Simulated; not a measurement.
# Timings for C4H5B2F: PBE, PBE-QIDH and more

C4H5B2F has 12 atoms, and is taken here with a charge of +1 and with spin multiplicity 2. A run at the PBE-QIDH/def2-TZVP level (247 basis functions) finished in 9.5 s, on 4 threads of an Arm Neoverse V2, building on an earlier run. Every run below took under ten seconds.

Neighbour distances include: C–F 1.33 Å, C–C 1.43 to 1.46 Å, B–C 1.54 to 1.76 Å, B–B 1.83 Å. Single points, computed with an electronic-structure code. Settings: def2-TZVP (247 functions); unrestricted; no search from other starts. Hardware for each run: 4 threads of an Arm Neoverse V2.
- PBE-D4 (started from an earlier run): 3.9 s; energy −304.35815 hartree
- PBE0-D4: 7.0 s; energy −304.38350 hartree
- PBE-QIDH (7 frozen orbitals; started from an earlier run): 9.5 s; energy −304.31882 hartree

No ratio to PBE-D4 is drawn for PBE0-D4 or PBE-QIDH, because of different settings or a start from an earlier run.

The PBE-QIDH run was launched with `dft run in.yaml --threads 4 --pin off --events-out ev --progress --plain --max-ram 4787MiB`.

Times are wall-clock times, each measured once on a host shared with other jobs, which makes it rough. The times of the program are those of a development build of December 2026. Results belong to these settings; their convergence is not shown here.
